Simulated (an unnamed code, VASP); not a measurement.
The cost of calculations on Li3N2H3

The system is a crystal of composition Li3N2H3. A run at the HSE06 level (8 atoms, 4×4×4 k mesh) took 38 s in the unnamed code, on 4 threads of an Arm Neoverse V1.

Cell: 8 atoms, space group Pm, edges of 3.686, 3.400 and 5.174 Å, angles of 90°, 89.7° and 90°, 8.11 Å³ per atom. Single points with forces, stress and bands on a path, computed with the unnamed code. Settings: no spin polarisation. Each one ran with 4 threads of an Arm Neoverse V1.

Method  Basis        k mesh  Gap (eV)  Pressure (GPa)  Largest force (eV/Å)  Wall time  Notes
PBE     PAW, 420 eV  8×8×6   1.99      2.0             0.341                 6.7 s
r²SCAN  PAW, 500 eV  8×8×6   2.42      0.0             0.003                 13 s       also fields on a grid
HSE06   PAW, 420 eV  4×4×4   3.31      −0.3            0.167                 38 s
PBE0    PAW, 420 eV  4×4×4   4.03      −0.3            0.170                 39 s

No ratio to PBE is drawn for r²SCAN, HSE06 or PBE0, since the runs differ in settings.

Starting cell: 8 atoms, space group Pm, edges of 3.675, 3.389 and 5.134 Å, angles of 90°, 90.6° and 90°, 7.99 Å³ per atom. Relaxation of cell and atoms, computed with VASP 6.6.1. Settings: plane waves to 600 eV with PAW (H, Li_sv, N); a 6×8×4 k mesh; no spin polarisation; r²SCAN+rVV10. Result: relaxed volume 7.89 Å³/atom, gap 2.46 eV.

r²SCAN+rVV10 includes a first step with PBE.

The HSE06 run was launched with:
    dft run input.yaml --threads 4 --pin off --max-ram 5529MiB --backend cpu --events-out ev --progress --plain --runs-dir out

Each time is the wall time of a single run on a shared host, where other jobs can slow it. The times of the unnamed code are those of a development build of December 2026. Gaps are read on the k mesh, which can miss the band edges. Results belong to these settings; their convergence is not shown here.
